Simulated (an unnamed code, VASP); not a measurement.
# W3S6: results and run times by method

The system is a sheet of composition W3S6. A run at the HSE06 level (9 atoms, 6×6×1 k mesh) took 62 s in the unnamed code, on 8 threads of an AMD EPYC 7R43 (Zen 3).

Cell: 9 atoms, edges of 3.153, 3.153 and 54.720 Å, angles of 90°, 90° and 120°. Single points, run with the unnamed code. Settings: no spin polarisation. Each run used 8 threads of an AMD EPYC 7R43 (Zen 3).
- PBE (plane waves to 420 eV with PAW; 12×12×1 mesh): 5.5 s; gap 1.14 eV
- r²SCAN (plane waves to 500 eV with PAW; 12×12×1 mesh; also fields on a grid): 17 s; gap 1.26 eV
- HSE06 (plane waves to 420 eV with PAW; 6×6×1 mesh): 62 s; gap 1.68 eV

No ratio to PBE is drawn for r²SCAN or HSE06, since the runs differ in settings.

Another structure of this composition: 9 atoms, edges of 3.153, 3.153 and 33.462 Å, angles of 90°, 90° and 120°. Single points with forces and stress, run with VASP 6.6.1. Settings: plane waves to 520 eV with PAW (S, W_sv); no spin polarisation.
- LDA (12×12×1 mesh): gap 1.15 eV, largest force 0.371 eV/Å
- r²SCAN (12×12×1 mesh): gap 1.34 eV, largest force 0.123 eV/Å
- HSE06 (6×6×1 mesh; PRECFOCK = Fast): gap 1.77 eV, largest force 0.434 eV/Å

The gap is 0.19 eV wider with r²SCAN than with LDA.

The HSE06 (unnamed code) run was launched with `dft run input.yaml --threads 8 --pin off --max-ram 32768MiB --backend cpu --events-out ev --progress --plain --runs-dir out`.

Times are wall-clock times, each measured once on a host shared with other jobs, which makes it rough. The times of the unnamed code are those of a development build of December 2026. Gaps are read on the k mesh, which can miss the band edges. The results hold for the settings shown, and need not be converged.
